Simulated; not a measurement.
# What PBE and PBE0 cost for Li5N2

Li5N2 has 7 atoms, and is taken here with a charge of −1 and with spin multiplicity 3, which need not be its ground state. A run at the PBE0-D4/def2-TZVPD level (159 basis functions) took 3.4 s, on 4 threads of an Arm Neoverse V2. Every run below took under ten seconds.

Neighbour distances: N–N 1.46 Å, Li–N 1.68 to 1.85 Å, Li–Li 2.93 to 2.95 Å. Single points, computed with an electronic-structure code. Settings: def2-TZVPD (159 functions); unrestricted; no search from other starts. Each run used 4 threads of an Arm Neoverse V2.
- PBE-D4 (started from an earlier run): 2.7 s; energy −146.97759 hartree
- r²SCAN-D4 (started from an earlier run): 6.0 s; energy −147.12448 hartree
- PBE0-D4: 3.4 s; energy −146.98098 hartree

No ratio to PBE-D4 is drawn for r²SCAN-D4 or PBE0-D4, because of different settings or a start from an earlier run. The highest filled level lies above zero in at least one run, where the extra charge is then held only by the finite basis.

The PBE0-D4 run was launched with `dft run in.yaml --threads 4 --pin off --events-out ev --progress --plain --max-ram 3916MiB`.

Each time is the wall time of a single run on a shared host, where other jobs can slow it. The times of the program are those of a development build of December 2026. Results belong to these settings; their convergence is not shown here.
